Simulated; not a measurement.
# Timings for GaSiH2IClF: BLYP, CCSD(T) and more

GaSiH2IClF (SMILES [F][GaH][SiH](Cl)I) has 7 atoms, and is taken here as neutral and with spin multiplicity 1. A run at the CCSD(T)/def2-TZVPP level (241 basis functions) needed 6.0 min, on 4 threads of an Arm Neoverse V1. Every run below took under ten minutes.

Neighbour distances include: Si–I 2.45 Å, Ga–Si 2.40 Å, Ga–F 1.76 Å, Si–Cl 2.06 Å. Single points, computed with an electronic-structure code. Settings: core potential. Each one ran with 4 threads of an Arm Neoverse V1.

| Method | Basis | Energy (hartree) | Correlation energy (hartree) | HOMO–LUMO gap (eV) | Dipole (D) | Wall time | Notes |
| --- | --- | --- | --- | --- | --- | --- | --- |
| BLYP-D4 | def2-TZVPP (241 functions) | −3073.52521 | – | 3.54 | – | 2.8 s |  |
| revPBE-D4 | def2-TZVPP (241 functions) | −3073.24693 | – | 3.65 | – | 2.7 s |  |
| B97M-V | def2-TZVPP (241 functions) | −3072.89443 | – | 3.96 | – | 11 s |  |
| r²SCAN-D4 | def2-TZVPP (241 functions) | −3073.52034 | – | 4.03 | 1.14 | 7.0 s | also forces |
| HSE06-D4 | def2-TZVPP (241 functions) | −3072.88797 | – | 4.67 | – | 6.0 s |  |
| LC-ωPBE | def2-TZVPP (241 functions) | −3073.01933 | – | 9.95 | – | 3.8 s |  |
| PBE0-D4 | def2-TZVPP (241 functions) | −3072.90841 | – | 5.42 | – | 5.5 s |  |
| PBE-QIDH | def2-TZVPP (241 functions) | −3072.23140 | – | – | – | 8.5 s | 24 frozen orbitals |
| MP2 | def2-QZVPP (428 functions) | −3070.96892 | −1.74687 | – | – | 25 s | 24 frozen orbitals |
| RPA@PBE | def2-TZVPP (241 functions) | −3070.91627 | −1.84890 | – | – | 7.5 s | 24 frozen orbitals |
| CCSD(T) | def2-TZVPP (241 functions) | −3070.46422 | −1.31028 | – | – | 6.0 min | 24 frozen orbitals |

On like hardware and at like settings, PBE-QIDH/def2-TZVPP took about 3.1 times as long as BLYP-D4/def2-TZVPP, RPA@PBE/def2-TZVPP about 2.7 times and CCSD(T)/def2-TZVPP about 130 times. No ratio to BLYP-D4/def2-TZVPP is drawn for r²SCAN-D4/def2-TZVPP or MP2/def2-QZVPP, since the runs differ in settings.

The CCSD(T)/def2-TZVPP run was launched with `dft run in.yaml --threads 4 --pin off --events-out ev --progress --plain --max-ram 10444MiB`.

Each time is the wall time of a single run on a host shared with other jobs, which makes it rough. The program was a development build of December 2026, and later builds may differ in speed. Unless noted, its times include a search for a lower state from other starts. The results hold for the settings shown, and need not be converged.
